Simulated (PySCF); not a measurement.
# How long does PBE0 take for C3H8O2S?

C3H8O2S (SMILES COCS(C)=O) has 14 atoms, and is taken here as neutral and with spin multiplicity 1. An NMR calculation at the PBE0/pcSseg-1 level (149 basis functions) took 20 s in PySCF, on 1 thread of an Arm Neoverse V2. Every run below took under a minute.

Neighbour distances: S–O 1.47 Å, C–S 1.84 to 1.90 Å, C–O 1.38 to 1.42 Å, C–H 1.08 to 1.10 Å. NMR calculations, run with PySCF 2.14.0 (with in-house routines). Settings: pcSseg-1 (149 functions); density fitting. Each run used 1 thread of an Arm Neoverse V2.

| Method | Mean C shielding (ppm) | Mean H shielding (ppm) | HOMO–LUMO gap (eV) | Wall time | Notes |
| --- | --- | --- | --- | --- | --- |
| B97-D | 115.7 | 28.10 | 5.00 | 12 s | continuum solvent, dichloromethane |
| PBE0 | 122.2 | 28.19 | 7.10 | 20 s | also field gradients and fields on a grid |

No ratio is drawn from the two times, since the runs differ in settings.

Times are wall-clock times, each measured once on a shared host, where other jobs can slow it. Results belong to these settings; their convergence is not shown here.
